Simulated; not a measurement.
# What HF and r²SCAN cost for C2H8OSiZn

C2H8OSiZn has 13 atoms, and is taken here as neutral and with spin multiplicity 1. A run at the r²SCAN-D4/def2-SVP level (131 basis functions) needed 3.9 s, on 2 threads of an Arm Neoverse V1.

Neighbour distances include: Zn–O 2.27 Å, Zn–C 2.03 Å, Si–O 1.66 Å, Si–C 1.89 Å. Single points, computed with an electronic-structure code. Each one ran with 2 threads of an Arm Neoverse V1.
- r²SCAN-D4 (def2-SVP, 131 functions; no search from other starts): 3.9 s; energy −2224.56734 hartree
- HF (STO-3G, 50 functions): 3.6 s; energy −2196.11885 hartree

No ratio is drawn from the two times, since the runs differ in settings.

The r²SCAN-D4/def2-SVP run was launched with `dft run input.yaml --threads 2 --pin off --max-ram 4350MiB --events-out events.jsonl --progress --plain --runs-dir runs`.

Each time is the wall time of a single run on a shared host, where other jobs can slow it. The times of the program are those of a development build of December 2026. Unless noted, its times include a search for a lower state from other starts. The results hold for the settings shown, and need not be converged.
